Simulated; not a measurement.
# What PBE and PBE0 cost for C2H9NSSi2

C2H9NSSi2 (SMILES NC(=C[SiH3])[SiH2]S) has 15 atoms, and is taken here as neutral and with spin multiplicity 1. A geometry optimisation at the PBE0-D4/6-31G* level (120 basis functions) finished in 55 s, on 2 threads of an Intel Xeon Platinum 8259CL (Cascade Lake). Every run below took under five minutes.

Neighbour distances at the start include: Si–S 2.17 Å, Si–C 1.89 to 1.94 Å, C–N 1.34 Å, C–C 1.35 Å. Geometry optimisations, run with an electronic-structure code.

| Method | Basis | Energy (hartree) | Dipole (D) | Wall time | Hardware | Notes |
| --- | --- | --- | --- | --- | --- | --- |
| PBE-D4 | STO-3G (51 functions) | −1100.08415 | 1.88 | 2.0 min | 1 thread, Arm Neoverse V2 | unrestricted |
| PBE0-D4 | 6-31G* (120 functions) | −1112.96655 | 2.20 | 55 s | 2 threads, Intel Xeon Platinum 8259CL (Cascade Lake) |  |

No ratio is drawn from the two times, since the runs differ in hardware and settings.

The PBE0-D4/6-31G* run was launched with `dft run input.yaml --threads 2 --pin off --max-ram 3072MiB --backend cpu --events-out ev --progress --plain --runs-dir out`.

Each time is the wall time of a single run on a host shared with other jobs, which makes it rough. The times of the program are those of a development build of December 2026. Unless noted, its times include a search for a lower state from other starts. The results hold for the settings shown, and need not be converged.
